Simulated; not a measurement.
# Timings for CH3F2OSc: LDA, CCSD(T) and more

CH3F2OSc (SMILES C[O][Sc]([F])[F]) has 8 atoms, and is taken here as neutral and with spin multiplicity 1. A run at the CCSD(T)/def2-TZVPP level (230 basis functions) finished in 2.9 min, on 4 threads of an Arm Neoverse V1. Every run below took under five minutes.

Neighbour distances: Sc–F 1.85 Å, Sc–O 1.85 Å, C–O 1.39 Å, C–H 1.10 Å. Single points, computed with an electronic-structure code. Each run used 4 threads of an Arm Neoverse V1.

| Method | Basis | Energy (hartree) | Correlation energy (hartree) | HOMO–LUMO gap (eV) | Dipole (D) | Wall time | Notes |
| --- | --- | --- | --- | --- | --- | --- | --- |
| LDA | def2-TZVPP (230 functions) | −1071.78836 | – | 3.77 | – | 1.2 s |  |
| revPBE-D4 | def2-TZVPP (230 functions) | −1075.70928 | – | 3.85 | – | 1.9 s |  |
| B97M-V | def2-TZVPP (230 functions) | −1075.60801 | – | 4.37 | – | 9.5 s |  |
| r²SCAN-D4 | def2-TZVPP (230 functions) | −1075.72809 | – | 4.46 | 2.51 | 4.7 s | also forces |
| BHLYP-D4 | def2-TZVPP (230 functions) | −1075.75621 | – | 8.39 | – | 3.0 s |  |
| HSE06-D4 | def2-TZVPP (230 functions) | −1075.36869 | – | 5.46 | – | 3.0 s |  |
| PBE0-D4 | def2-TZVPP (230 functions) | −1075.39116 | – | 6.24 | – | 2.9 s |  |
| B2PLYP | def2-TZVPP (230 functions) | −1075.55591 | – | – | – | 5.0 s | 9 frozen orbitals |
| MP2 | def2-QZVPP (411 functions) | −1074.86168 | −1.33624 | – | – | 15 s | 9 frozen orbitals |
| RPA@PBE | def2-TZVPP (230 functions) | −1075.26593 | −1.87136 | – | – | 7.5 s | 9 frozen orbitals |
| CCSD(T) | def2-TZVPP (230 functions) | −1074.77314 | −1.27617 | – | – | 2.9 min | 9 frozen orbitals |

With matching settings and hardware, B2PLYP/def2-TZVPP took about 4.1 times as long as LDA/def2-TZVPP, RPA@PBE/def2-TZVPP about 6.3 times and CCSD(T)/def2-TZVPP about 150 times. No ratio to LDA/def2-TZVPP is drawn for r²SCAN-D4/def2-TZVPP or MP2/def2-QZVPP, since the runs differ in settings.

The CCSD(T)/def2-TZVPP run was launched with `dft run in.yaml --threads 4 --pin off --events-out ev --progress --plain --max-ram 10444MiB`.

Times are wall-clock times, each measured once on a shared host, where other jobs can slow it. The program was a development build of December 2026, and later builds may differ in speed. Unless noted, its times include a search for a lower state from other starts. The results hold for the settings shown, and need not be converged.
